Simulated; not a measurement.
# The cost of calculations on HgS

The system is a periodic cell of composition HgS. A run at the r²SCAN level (8 atoms, 6×4×4 k mesh) needed 34 s, on 4 threads of an Arm Neoverse V1, building on an earlier run. Every run below took under five minutes.

Cell: 8 atoms, edges of 5.177, 6.956 and 7.084 Å, angles of 89.9°, 31.89 Å³ per atom. Single points, computed with an electronic-structure code. Settings: a 6×4×4 k mesh; no spin polarisation. Each one ran with 4 threads of an Arm Neoverse V1.

| Method | Basis | Gap (eV) | Pressure (GPa) | Wall time | Notes |
| --- | --- | --- | --- | --- | --- |
| PBE | PAW, 420 eV | 2.03 | 0.0 | 86 s | also forces, stress, bands on a path, DOS, Bader charges, populations and fields on a grid |
| r²SCAN | PAW, 500 eV | 2.32 | – | 34 s | started from an earlier run; also analysis of states |

No ratio is drawn from the two times, since the runs differ in settings.

The r²SCAN run was launched with `dft run input.yaml --threads 4 --pin off --max-ram 8192MiB --backend cpu --events-out ev --progress --plain --runs-dir out`.

Each time is the wall time of a single run on a shared host, where other jobs can slow it. The times of the program are those of a development build of December 2026. Gaps are read on the k mesh, which can miss the band edges. The results hold for the settings shown, and need not be converged.
